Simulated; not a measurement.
# What PBE and CCSDT(Q) cost for HfCl

HfCl has 2 atoms, and is taken here with a charge of +1 and with spin multiplicity 5, which need not be its ground state. A run at the CCSDT(Q)/def2-TZVPP level (98 basis functions) took 1.8 min, on one NVIDIA H100 GPU and 2 threads of an AMD EPYC 7R13 (Zen 3). Every run below took under five minutes.

Neighbour distances: Hf–Cl 2.23 Å. Single points, run with an electronic-structure code. Settings: unrestricted; core potential.

| Method | Basis | Energy (hartree) | Correlation energy (hartree) | Wall time | Hardware | Notes |
| --- | --- | --- | --- | --- | --- | --- |
| LDA | def2-TZVPP (98 functions) | −506.10274 | – | 8.0 s | 1 × NVIDIA H100 + 2 threads, AMD EPYC 7R13 (Zen 3) |  |
| PBE | def2-TZVPP (98 functions) | −507.56139 | – | 11 s | 1 × NVIDIA H100 + 2 threads, AMD EPYC 7R13 (Zen 3) |  |
| r²SCAN | def2-TZVPP (98 functions) | −507.72981 | – | 25 s | 1 × NVIDIA H100 + 2 threads, AMD EPYC 7R13 (Zen 3) | also forces |
| HF | def2-TZVPP (98 functions) | −506.59068 | – | 13 s | 1 thread, AMD EPYC 7R13 (Zen 3) |  |
| B3LYP | def2-TZVPP (98 functions) | −507.76030 | – | 16 s | 1 × NVIDIA H100 + 2 threads, AMD EPYC 7R13 (Zen 3) |  |
| PBE0 | def2-TZVPP (98 functions) | −507.57266 | – | 8.5 s | 1 × NVIDIA H100 + 2 threads, AMD EPYC 7R13 (Zen 3) | also forces |
| ωB97M-V | def2-TZVPP (98 functions) | −507.62513 | – | 19 s | 1 × NVIDIA H100 + 2 threads, AMD EPYC 7R13 (Zen 3) | also forces |
| B2PLYP | def2-TZVPP (98 functions) | −507.43098 | – | 17 s | 1 × NVIDIA H100 + 2 threads, AMD EPYC 7R13 (Zen 3) | 9 frozen orbitals |
| RPA@PBE | def2-TZVPP (98 functions) | −506.95195 | −0.38555 | 18 s | 1 × NVIDIA H100 + 2 threads, AMD EPYC 7R13 (Zen 3) | 9 frozen orbitals |
| CCSD(T) | def2-TZVPP (98 functions) | −506.81331 | −0.22263 | 1.9 min | 1 × NVIDIA H100 + 2 threads, AMD EPYC 7R13 (Zen 3) | 9 frozen orbitals |
| CCSD(T) | def2-QZVPP (151 functions) | −506.84661 | −0.24166 | 64 s | 1 × NVIDIA H100 + 2 threads, AMD EPYC 7R13 (Zen 3) | 9 frozen orbitals |
| CCSDT(Q) | def2-TZVPP (98 functions) | −506.81547 | −0.22479 | 1.8 min | 1 × NVIDIA H100 + 2 threads, AMD EPYC 7R13 (Zen 3) | 9 frozen orbitals |

No ratio to PBE/def2-TZVPP is drawn for the higher levels, because of different settings or searches for a lower state. CCSDT(Q)/def2-TZVPP lies 2.16 millihartree below CCSD(T)/def2-TZVPP.

Another geometry was used too. Neighbour distances: Hf–Cl 3.11 Å. Single points, computed with an electronic-structure code. Settings: def2-SVP (50 functions); unrestricted; core potential. Each run used 1 thread of an Arm Neoverse V1.

| Method | Energy (hartree) | Correlation energy (hartree) | Wall time | Notes |
| --- | --- | --- | --- | --- |
| PBE | −507.43083 | – | 60 s |  |
| MP2 | −506.60804 | −0.12178 | 9.5 s | 9 frozen orbitals; also forces |

No cost ratio is given, since the runs differ in settings.

The CCSDT(Q)/def2-TZVPP run was launched with `dft run in.yaml --threads 2 --pin off --events-out ev --progress --plain --max-ram 16896MiB --backend cuda --devices 0, --max-vram 18GiB`.

Times are wall-clock times, each measured once on a shared host, where other jobs can slow it. Other jobs may have used the GPU too. The times of the program are those of a development build of December 2026. Unless noted, its times include a search for a lower state from other starts. Results belong to these settings; their convergence is not shown here.
